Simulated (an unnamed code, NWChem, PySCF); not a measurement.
# What PBE and CCSD(T) cost for CH4SSi

CH4SSi has 7 atoms, and is taken here as neutral and with spin multiplicity 1. A run at the CCSD(T)/def2-TZVPP level (171 basis functions) took 16 s in the unnamed code, on 2 threads of an AMD EPYC 7B13 (Zen 3).

Neighbour distances: Si–S 2.13 Å, Si–C 1.90 Å, S–H 1.34 Å, C–H 1.09 to 1.10 Å. Single points, computed with the unnamed code. Settings: def2-TZVPP (171 functions). Hardware for each run: 2 threads of an AMD EPYC 7B13 (Zen 3).

| Method | Energy (hartree) | Correlation energy (hartree) | HOMO–LUMO gap (eV) | Wall time | Notes |
| --- | --- | --- | --- | --- | --- |
| PBE-D4 | −727.85871 | – | – | 1.4 s |  |
| r²SCAN-D4 | −728.14932 | – | – | 2.6 s |  |
| B3LYP-D4 | −728.28206 | – | – | 1.8 s |  |
| PBE0-D4 | −727.92300 | – | 4.40 | 1.9 s |  |
| ωB97M-V | −728.16361 | – | – | 4.8 s |  |
| CCSD(T) | −727.21986 | −0.52713 | – | 16 s | 11 frozen orbitals |

With matching settings and hardware, r²SCAN-D4 took about 1.9 times as long as PBE-D4, ωB97M-V about 3.6 times and CCSD(T) about 11 times.

Neighbour distances: Si–S 2.13 Å, Si–C 1.90 Å, S–H 1.34 Å, C–H 1.09 to 1.10 Å. Single points, run with PySCF 2.14.0. Each one ran with 1 thread of an Intel Xeon at 2.7 GHz.

| Method | Basis | Energy (hartree) | Correlation energy (hartree) | HOMO–LUMO gap (eV) | Dipole (D) | Notes |
| --- | --- | --- | --- | --- | --- | --- |
| HF | def2-SVP (70 functions) | −726.40811 | – | 10.01 | 0.51 | also forces |
| PBE0 | def2-SVP (70 functions) | −727.63368 | – | 4.41 | 0.30 | also forces |
| B2PLYP | cc-pVTZ (154 functions) | −727.94994 | – | – | – | 11 frozen orbitals |
| CCSD(T) | def2-SVPD (103 functions) | −726.86150 | −0.44365 | – | – | 11 frozen orbitals |

The geometry is the same as just above. Single points, computed with NWChem 7.3.0.

| Method | Basis | Energy (hartree) | Correlation energy (hartree) | Hardware | Notes |
| --- | --- | --- | --- | --- | --- |
| revPBE | cc-pVDZ | −728.04877 | – | 1 thread, AMD EPYC 9R45 (Zen 5) |  |
| HF | def2-SVP (70 functions) | −726.40811 | – | 1 thread, Intel Xeon Platinum 8259CL (Cascade Lake) |  |
| MP2 | def2-SVP (70 functions) | −726.76685 | −0.35874 | 1 thread, Intel Xeon Platinum 8488C (Sapphire Rapids) | 11 frozen orbitals |

No ratio to revPBE/cc-pVDZ is drawn for MP2/def2-SVP, since the runs differ in hardware and settings.

The CCSD(T)/def2-TZVPP run was launched with `dft run in.yaml --threads 2 --pin off --events-out ev --progress --plain --max-ram 4352MiB`.

Times are wall-clock times, each measured once on a shared host, where other jobs can slow it. The unnamed code was a development build of December 2026, and later builds may differ in speed. Unless noted, its times include a search for a lower state from other starts. The results hold for the settings shown, and need not be converged.
